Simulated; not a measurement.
# Timings for GeSi4: PBE, CCSD(T) and more

GeSi4 has 5 atoms, and is taken here with a charge of −1 and with spin multiplicity 2. A run at the CCSD(T)/def2-SVPD level (134 basis functions) took 41 s, on 4 threads of an Arm Neoverse V2, building on an earlier run. Every run below took under five minutes.

Neighbour distances: Ge–Si 2.37 to 2.55 Å, Si–Si 2.18 to 2.34 Å. Single points, computed with an electronic-structure code. Settings: unrestricted; no search from other starts; started from an earlier run. Hardware for each run: 4 threads of an Arm Neoverse V2.

| Method | Basis | Energy (hartree) | Correlation energy (hartree) | Wall time | Notes |
| --- | --- | --- | --- | --- | --- |
| PBE-D4 | def2-TZVPD (226 functions) | −3234.13956 | – | 8.0 s | also forces |
| r²SCAN-D4 | def2-TZVPD (226 functions) | −3234.89741 | – | 42 s |  |
| HF | def2-TZVPD (226 functions) | −3231.06294 | – | 21 s |  |
| B3LYP-D4 | def2-TZVPD (226 functions) | −3235.12880 | – | 29 s |  |
| PBE0-D4 | def2-TZVPD (226 functions) | −3234.27122 | – | 22 s |  |
| r²SCAN0-D4 | def2-TZVPD (226 functions) | −3234.85027 | – | 60 s |  |
| MP2 | def2-TZVPD (226 functions) | −3231.72228 | −0.65929 | 10 s | 29 frozen orbitals |
| CCSD(T) | def2-SVPD (134 functions) | −3231.05887 | −0.65149 | 41 s | 29 frozen orbitals |

No ratio to PBE-D4/def2-TZVPD is drawn for the higher levels, since the runs differ in settings. ⟨S²⟩ of the unrestricted determinant reaches 1.55, against 0.75 for a pure spin state. The T1 diagnostic reaches 0.046, so coupled cluster is less dependable here than usual.

The CCSD(T)/def2-SVPD run was launched with `dft run in.yaml --threads 4 --pin off --events-out ev --progress --plain --max-ram 4787MiB`.

Times are wall-clock times, each measured once on a shared host, where other jobs can slow it. The program was a development build of December 2026, and later builds may differ in speed. The results hold for the settings shown, and need not be converged.
